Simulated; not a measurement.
# The cost of calculations on SiH6OF

SiH6OF (SMILES F[SiH3].[OH3+]) has 9 atoms, and is taken here with a charge of +1 and with spin multiplicity 1. A run at the CCSD(T)/def2-TZVPPD level (230 basis functions) took 45 s, on 4 threads of an Arm Neoverse V2. Every run below took under a minute.

Neighbour distances: Si–F 1.69 Å, Si–H 1.47 Å, O–H 0.97 to 1.05 Å. No bond of normal length joins H3O and SiH3F, which come within 1.35 Å. Single points, run with an electronic-structure code. Each one ran with 4 threads of an Arm Neoverse V2.

| Method | Basis | Energy (hartree) | Correlation energy (hartree) | HOMO–LUMO gap (eV) | Wall time | Notes |
| --- | --- | --- | --- | --- | --- | --- |
| PBE-D4 | def2-TZVPPD (230 functions) | −467.68491 | – | – | 1.1 s |  |
| revPBE-D4 | def2-TZVPPD (230 functions) | −467.90640 | – | – | 1.1 s |  |
| B97M-V | def2-TZVPPD (230 functions) | −467.87921 | – | – | 4.3 s |  |
| r²SCAN-D4 | def2-TZVPPD (230 functions) | −467.91138 | – | – | 2.2 s |  |
| HF | STO-3G (25 functions) | −460.79556 | – | – | 0.10 s |  |
| B3LYP-D4 | def2-TZVPPD (230 functions) | −468.05588 | – | – | 1.6 s |  |
| HSE06-D4 | def2-TZVPPD (230 functions) | −467.70420 | – | – | 1.6 s |  |
| PBE0-D4 | def2-TZVPPD (230 functions) | −467.71895 | – | 8.56 | 1.6 s |  |
| B2PLYP | def2-TZVPPD (230 functions) | −467.79704 | – | – | 2.6 s | 7 frozen orbitals |
| MP2 | def2-QZVPPD (406 functions) | −467.32349 | −0.69981 | – | 9.5 s | 7 frozen orbitals |
| CCSD(T) | def2-TZVPPD (230 functions) | −467.30263 | −0.69615 | – | 45 s | 7 frozen orbitals |

At the same numerical settings on the same kind of machine, PBE0-D4/def2-TZVPPD took about 1.3 times as long as PBE-D4/def2-TZVPPD, B2PLYP/def2-TZVPPD about 2.3 times and CCSD(T)/def2-TZVPPD about 39 times. No ratio to PBE-D4/def2-TZVPPD is drawn for MP2/def2-QZVPPD, since the runs differ in settings.

The CCSD(T)/def2-TZVPPD run was launched with `dft run in.yaml --threads 4 --pin off --events-out ev --progress --plain --max-ram 9574MiB`.

Times are wall-clock times, each measured once on a host shared with other jobs, which makes it rough. The times of the program are those of a development build of December 2026. Unless noted, its times include a search for a lower state from other starts. The results hold for the settings shown, and need not be converged.
